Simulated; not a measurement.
# GeSiH5F: results and run times by method

GeSiH5F has 8 atoms, and is taken here with a charge of −1 and with spin multiplicity 2. A run at the RPA@PBE/pc-2 level (177 basis functions) needed 29 s, on 1 thread of an Intel Xeon Platinum 8259CL (Cascade Lake). Every run below took under a minute.

Neighbour distances: Ge–Si 2.38 Å, Ge–F 1.75 Å, Ge–H 1.54 Å, Si–H 1.48 to 1.49 Å. Single point, computed with an electronic-structure code. Settings: pc-2 (177 functions); unrestricted. RPA@PBE (15 frozen orbitals) took 29 s on 1 thread of an Intel Xeon Platinum 8259CL (Cascade Lake). Result: energy −2467.62423 hartree, correlation energy −1.00507 hartree.

Neighbour distances: Ge–Si 2.38 Å, Ge–F 1.75 Å, Ge–H 1.54 Å, Si–H 1.48 to 1.49 Å. Single point with forces, run with an electronic-structure code. Settings: aug-cc-pVDZ (131 functions); restricted open-shell; density fitting. B3LYP took 35 s on 2 threads of an AMD EPYC 7R13 (Zen 3). Result: energy −2469.40493 hartree.

The RPA@PBE/pc-2 run was launched with `dft run in.yaml --threads 1 --pin off --max-ram 2610MiB --events-out events.jsonl --progress --plain --runs-dir runs`.

Each time is the wall time of a single run on a shared host, where other jobs can slow it. The program was a development build of December 2026, and later builds may differ in speed. Unless noted, its times include a search for a lower state from other starts. Results belong to these settings; their convergence is not shown here.
